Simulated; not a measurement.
B2SiH6Se: results and run times by method

B2SiH6Se (SMILES B[Se]B[SiH3]) has 10 atoms, and is taken here as neutral and with spin multiplicity 1. A run at the CCSD(T)/def2-TZVPP level (236 basis functions) finished in 58 s, on 4 threads of an Intel Xeon Platinum 8488C (Sapphire Rapids). Every run below took under a minute.

Neighbour distances: B–Se 1.93 Å, B–Si 2.01 Å, Si–H 1.49 Å, B–H 1.19 Å. Single points, computed with an electronic-structure code. Each run used 4 threads of an Intel Xeon Platinum 8488C (Sapphire Rapids).

Method     Basis                       Energy (hartree)  Correlation energy (hartree)  HOMO–LUMO gap (eV)  Dipole (D)  Wall time  Notes
BLYP-D4    def2-TZVPP (236 functions)  −2744.38035       –                             3.58                –           1.2 s
revPBE-D4  def2-TZVPP (236 functions)  −2744.11621       –                             3.55                –           1.1 s
B97M-V     def2-TZVPP (236 functions)  −2743.88100       –                             4.09                –           3.8 s
r²SCAN-D4  def2-TZVPP (236 functions)  −2744.29387       –                             4.02                0.55        2.5 s      also forces
HSE06-D4   def2-TZVPP (236 functions)  −2743.88256       –                             4.82                –           2.2 s
PBE0-D4    def2-TZVPP (236 functions)  −2743.89102       –                             5.60                –           2.0 s
ωB97X-V    def2-TZVPP (236 functions)  −2744.09310       –                             10.05               –           4.6 s
B2PLYP     def2-TZVPP (236 functions)  −2743.81114       –                             –                   –           3.4 s      16 frozen orbitals
MP2        def2-QZVPP (453 functions)  −2742.65192       −0.92647                      –                   –           15 s       16 frozen orbitals
RPA@PBE    def2-TZVPP (236 functions)  −2742.67585       −1.06571                      –                   –           2.9 s      16 frozen orbitals
CCSD(T)    def2-TZVPP (236 functions)  −2742.34573       −0.67856                      –                   –           58 s       16 frozen orbitals

With matching settings and hardware, B2PLYP/def2-TZVPP took about 2.7 times as long as BLYP-D4/def2-TZVPP, RPA@PBE/def2-TZVPP about 2.3 times and CCSD(T)/def2-TZVPP about 46 times. No ratio to BLYP-D4/def2-TZVPP is drawn for r²SCAN-D4/def2-TZVPP or MP2/def2-QZVPP, since the runs differ in settings.

The CCSD(T)/def2-TZVPP run was launched with:
    dft run in.yaml --threads 4 --pin off --events-out ev --progress --plain --max-ram 10444MiB

Times are wall-clock times, each measured once on a shared host, where other jobs can slow it. The times of the program are those of a development build of December 2026. Unless noted, its times include a search for a lower state from other starts. The results hold for the settings shown, and need not be converged.
